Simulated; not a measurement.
C4H11Cl3InN: results and run times by method

C4H11Cl3InN has 20 atoms, and is taken here as neutral and with spin multiplicity 3, which need not be its ground state. A run at the PBE0-D4/def2-TZVP level (382 basis functions) finished in 64 s, on 4 threads of an Intel Xeon Platinum 8488C (Sapphire Rapids). Every run below took under five minutes.

Neighbour distances include: In–Cl 2.38 Å, In–N 2.33 Å, C–N 1.48 to 1.50 Å, C–C 1.52 Å. Single points, run with an electronic-structure code. Settings: def2-TZVP (382 functions); unrestricted; no search from other starts; core potential. Hardware for each run: 4 threads of an Intel Xeon Platinum 8488C (Sapphire Rapids).

Method     Energy (hartree)  Wall time  Notes
PBE-D4     −1783.84026       29 s       started from an earlier run
r²SCAN-D4  −1784.52553       60 s       started from an earlier run
PBE0-D4    −1783.95618       64 s

No ratio to PBE-D4 is drawn for r²SCAN-D4 or PBE0-D4, because of different settings or a start from an earlier run.

The PBE0-D4 run was launched with:
    dft run in.yaml --threads 4 --pin off --events-out ev --progress --plain --max-ram 6963MiB

Times are wall-clock times, each measured once on a shared host, where other jobs can slow it. The times of the program are those of a development build of December 2026. Results belong to these settings; their convergence is not shown here.
